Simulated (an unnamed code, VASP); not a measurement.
# What r²SCAN cost for LaB2N3

The system is a crystal of composition LaB2N3. A relaxation of cell and atoms at the r²SCAN+rVV10 level (6 atoms, 10×10×10 k mesh) took 1.8 min in the unnamed code, on 2 threads of an Intel Xeon Platinum 8488C (Sapphire Rapids).

Starting cell: 6 atoms, space group Immm, edges of 5.374 Å, angles of 152°, 121.7° and 65.9°, 10.23 Å³ per atom. Relaxation of cell and atoms, computed with the unnamed code. Settings: plane waves to 500 eV with PAW; a 10×10×10 k mesh; no spin polarisation. r²SCAN+rVV10 took 1.8 min on 2 threads of an Intel Xeon Platinum 8488C (Sapphire Rapids). Result: relaxed volume 10.44 Å³/atom, no gap.

The cell is the same as at the start above. Single point with forces and stress, computed with VASP 6.6.1. Settings: plane waves to 600 eV with PAW (B, La, N); an 8×8×8 k mesh; no spin polarisation; PBEsol, with 1 MPI rank on an Intel Xeon. Result: no gap, pressure −0.1 GPa, largest force 0.045 eV/Å.

The r²SCAN+rVV10 run was launched with `dft run input.yaml --threads 2 --pin off --max-ram 2211MiB --backend cpu --events-out ev --progress --plain --runs-dir out`.

Times are wall-clock times, each measured once on a host shared with other jobs, which makes it rough. The unnamed code was a development build of December 2026, and later builds may differ in speed. The results hold for the settings shown, and need not be converged.
